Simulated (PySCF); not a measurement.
# C8H16OSi: results and run times by method

C8H16OSi (SMILES [SiH3]OC12CCCC1CCC2) has 26 atoms, and is taken here as neutral and with spin multiplicity 1. An NMR calculation at the PBE0/pcSseg-1 level (257 basis functions) took 3.0 min in PySCF, on 1 thread of an AMD EPYC.

Neighbour distances include: Si–O 1.66 Å, C–O 1.42 Å, C–C 1.52 to 1.56 Å, Si–H 1.49 to 1.50 Å. NMR calculations, computed with PySCF 2.14.0 (with in-house routines). Settings: pcSseg-1 (257 functions); density fitting. Hardware for each run: 1 thread of an AMD EPYC.

| Method | Mean C shielding (ppm) | Mean H shielding (ppm) | HOMO–LUMO gap (eV) | Wall time | Notes |
| --- | --- | --- | --- | --- | --- |
| PBE0 | 139.8 | 29.09 | 8.52 | 3.0 min | also field gradients |
| ωB97X-D | 140.2 | 29.25 | 12.21 | 3.8 min |  |

No cost ratio is given, since the runs differ in settings.

Times are wall-clock times, each measured once on a host shared with other jobs, which makes it rough. Results belong to these settings; their convergence is not shown here.
